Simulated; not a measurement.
# How long does r²SCAN take for CH4AlBSn?

CH4AlBSn has 8 atoms, and is taken here as neutral and with spin multiplicity 1. A run at the r²SCAN-D4/def2-SVP level (92 basis functions) took 6.6 s, on 1 thread of an AMD EPYC (Zen 3). Every run below took under ten seconds.

Neighbour distances include: Al–Sn 2.54 Å, Al–C 1.98 Å, B–C 1.38 Å, Sn–H 1.83 Å. Single points, computed with an electronic-structure code. Each one ran with 1 thread of an AMD EPYC (Zen 3).

| Method | Basis | Energy (hartree) | Wall time | Notes |
| --- | --- | --- | --- | --- |
| r²SCAN-D4 | def2-SVP (92 functions) | −521.88336 | 6.6 s | no search from other starts; core potential |
| HF | STO-3G (50 functions) | −6266.24974 | 2.3 s |  |

No ratio is drawn from the two times, since the runs differ in settings.

The r²SCAN-D4/def2-SVP run was launched with `dft run input.yaml --threads 1 --pin off --max-ram 2610MiB --events-out events.jsonl --progress --plain --runs-dir runs`.

Each time is the wall time of a single run on a shared host, where other jobs can slow it. The times of the program are those of a development build of December 2026. Unless noted, its times include a search for a lower state from other starts. Results belong to these settings; their convergence is not shown here.
